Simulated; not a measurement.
# CH14F2O3Si4: results and run times by method

CH14F2O3Si4 has 24 atoms, and is taken here as neutral and with spin multiplicity 1. A run at the CCSD(T)/def2-TZVPP level (550 basis functions) finished in 47 s, on one NVIDIA H100 GPU and 11 threads of an AMD EPYC 7R13 (Zen 3).

Neighbour distances include: Si–F 1.73 Å, Si–O 1.64 to 2.16 Å, Si–C 1.85 Å, Si–H 1.48 to 1.50 Å. No bond of normal length joins CH13FO3Si4 and HF, which come within 1.55 Å. Single points, computed with an electronic-structure code.

| Method | Basis | Energy (hartree) | Correlation energy (hartree) | HOMO–LUMO gap (eV) | Wall time | Hardware | Notes |
| --- | --- | --- | --- | --- | --- | --- | --- |
| LDA | def2-TZVPP (550 functions) | −1622.43758 | – | – | 3.4 s | 1 × NVIDIA H100 + 11 threads, AMD EPYC 7R13 (Zen 3) |  |
| PBE-D4 | def2-TZVPP (550 functions) | −1629.30815 | – | – | 3.8 s | 1 × NVIDIA H100 + 11 threads, AMD EPYC 7R13 (Zen 3) |  |
| B97M-V | def2-TZVPP (550 functions) | −1629.97309 | – | – | 4.0 s | 1 × NVIDIA H100 + 11 threads, AMD EPYC 7R13 (Zen 3) |  |
| r²SCAN-D4 | def2-TZVPP (550 functions) | −1630.09265 | – | – | 3.3 s | 1 × NVIDIA H100 + 11 threads, AMD EPYC 7R13 (Zen 3) |  |
| HF | STO-3G (80 functions) | −1605.69884 | – | – | 0.55 s | 11 threads, AMD EPYC 7R13 (Zen 3) |  |
| B3LYP-D4 | def2-TZVPP (550 functions) | −1630.54148 | – | – | 5.5 s | 1 × NVIDIA H100 + 11 threads, AMD EPYC 7R13 (Zen 3) |  |
| PBE0-D4 | def2-TZVPP (550 functions) | −1629.44237 | – | 8.40 | 6.0 s | 1 × NVIDIA H100 + 11 threads, AMD EPYC 7R13 (Zen 3) |  |
| ωB97M-V | def2-TZVPP (550 functions) | −1630.17218 | – | – | 4.9 s | 1 × NVIDIA H100 + 11 threads, AMD EPYC 7R13 (Zen 3) |  |
| B2PLYP | def2-TZVPP (550 functions) | −1629.63407 | – | – | 7.0 s | 1 × NVIDIA H100 + 11 threads, AMD EPYC 7R13 (Zen 3) | 26 frozen orbitals |
| MP2 | def2-QZVPP (1042 functions) | −1627.93464 | −2.09968 | – | 9.0 s | 1 × NVIDIA H100 + 11 threads, AMD EPYC 7R13 (Zen 3) | 26 frozen orbitals |
| RPA@PBE | def2-TZVPP (550 functions) | −1628.79248 | −3.16654 | – | 6.5 s | 1 × NVIDIA H100 + 11 threads, AMD EPYC 7R13 (Zen 3) | 26 frozen orbitals |
| CCSD(T) | def2-TZVPP (550 functions) | −1627.86407 | −2.08912 | – | 47 s | 1 × NVIDIA H100 + 11 threads, AMD EPYC 7R13 (Zen 3) | 26 frozen orbitals |

No ratio to PBE-D4/def2-TZVPP is drawn for the higher levels, because of different settings or a GPU on a shared host.

The CCSD(T)/def2-TZVPP run was launched with `dft run in.yaml --threads 11 --pin off --events-out ev --progress --plain --max-ram 174080MiB --backend cuda --devices 0, --max-vram 75GiB`.

Times are wall-clock times, each measured once on a shared host, where other jobs can slow it. The times of the program are those of a development build of December 2026. Unless noted, its times include a search for a lower state from other starts. The results hold for the settings shown, and need not be converged.
